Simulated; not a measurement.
# Timings for Pt4Sn2: PBE, RPA@PBE and more

Pt4Sn2 has 6 atoms, and is taken here as neutral and with spin multiplicity 1. A run at the RPA@PBE/def2-TZVP level (260 basis functions) needed 29 s, on 4 threads of an Arm Neoverse V1, building on an earlier run. Every run below took under a minute.

Neighbour distances: Pt–Pt 2.56 to 2.92 Å, Pt–Sn 2.54 to 2.72 Å. Single points, run with an electronic-structure code. Settings: def2-TZVP (260 functions); no search from other starts; core potential; started from an earlier run. Each one ran with 4 threads of an Arm Neoverse V1.

| Method | Energy (hartree) | Correlation energy (hartree) | HOMO–LUMO gap (eV) | Dipole (D) | Wall time | Notes |
| --- | --- | --- | --- | --- | --- | --- |
| PBE-D4 | −906.48942 | – | 0.62 | 1.82 | 8.5 s | also forces |
| r²SCAN-D4 | −906.63727 | – | 0.77 | – | 18 s |  |
| HF | −900.46883 | – | 6.53 | – | 12 s |  |
| PBE0-D4 | −906.22605 | – | 2.14 | – | 18 s |  |
| r²SCAN0-D4 | −906.27394 | – | 2.25 | – | 25 s |  |
| ωB97M-V | −905.72758 | – | 5.71 | – | 50 s |  |
| MP2 | −903.11352 | −2.64468 | – | – | 18 s | 8 frozen orbitals |
| RPA@PBE | −903.56419 | −3.25624 | – | – | 29 s | 8 frozen orbitals |

No ratio to PBE-D4 is drawn for the higher levels, since the runs differ in settings.

The RPA@PBE run was launched with `dft run in.yaml --threads 4 --pin off --events-out ev --progress --plain --max-ram 4787MiB`.

Times are wall-clock times, each measured once on a shared host, where other jobs can slow it. The program was a development build of December 2026, and later builds may differ in speed. The results hold for the settings shown, and need not be converged.
